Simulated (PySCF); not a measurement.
# What PBE and CCSD(T) cost for CH7AlN2

CH7AlN2 (SMILES [CH3][Al]([NH2])[NH2]) has 11 atoms, and is taken here as neutral and with spin multiplicity 3, which need not be its ground state. A run at the CCSD(T)/def2-SVP level (95 basis functions) finished in 6.0 min in PySCF, on 1 thread of an Arm Neoverse V1. Every run below took under ten minutes.

Neighbour distances: Al–N 1.77 Å, Al–C 1.95 Å, N–H 1.01 Å, C–H 1.09 Å. Single points, computed with PySCF 2.14.0. Settings: def2-SVP (95 functions); unrestricted. Each run used 1 thread of an Arm Neoverse V1.
- BLYP: 67 s; energy −393.88251 hartree, dipole 1.61 D
- PBE: 71 s; energy −393.61674 hartree, dipole 1.57 D
- TPSS: 2.6 min; energy −393.98991 hartree, dipole 1.65 D
- CCSD(T) (8 frozen orbitals): 6.0 min; energy −393.05426 hartree, correlation energy −0.63160 hartree

With matching settings and hardware, TPSS took about 2.2 times as long as PBE, and CCSD(T) about 5.1 times.

The CCSD(T) run was launched with `OMP_NUM_THREADS=1 python run.py`.

Times are wall-clock times, each measured once on a host shared with other jobs, which makes it rough. The results hold for the settings shown, and need not be converged.
